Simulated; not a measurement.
Li7: results and run times by method

Li7 has 7 atoms, and is taken here with a charge of +1 and with spin multiplicity 1. A run at the CCSD(T)/def2-TZVPP level (133 basis functions) took 9.0 s, on 4 threads of an Arm Neoverse V1, building on an earlier run. Every run below took under ten seconds.

Neighbour distances: Li–Li 2.87 to 3.04 Å. Single points, computed with an electronic-structure code. Each run used 4 threads of an Arm Neoverse V1.

Method   Basis                       Energy (hartree)  Correlation energy (hartree)  HOMO–LUMO gap (eV)  Wall time  Notes
PBE      def2-TZVP (98 functions)    −52.30585         –                             0.95                0.75 s     no search from other starts; started from an earlier run
r²SCAN   def2-TZVP (98 functions)    −52.42040         –                             1.08                1.6 s      no search from other starts; started from an earlier run
PBE0     def2-TZVP (98 functions)    −52.33499         –                             2.03                0.80 s
CCSD(T)  def2-TZVPP (133 functions)  −52.35021         −0.36877                      –                   9.0 s      no frozen orbitals; no search from other starts; started from an earlier run

No ratio to PBE/def2-TZVP is drawn for r²SCAN/def2-TZVP, PBE0/def2-TZVP or CCSD(T)/def2-TZVPP, because of different settings or a start from an earlier run.

The CCSD(T)/def2-TZVPP run was launched with:
    dft run in.yaml --threads 4 --pin off --events-out ev --progress --plain --max-ram 3916MiB

Each time is the wall time of a single run on a host shared with other jobs, which makes it rough. The times of the program are those of a development build of December 2026. Unless noted, its times include a search for a lower state from other starts. The results hold for the settings shown, and need not be converged.
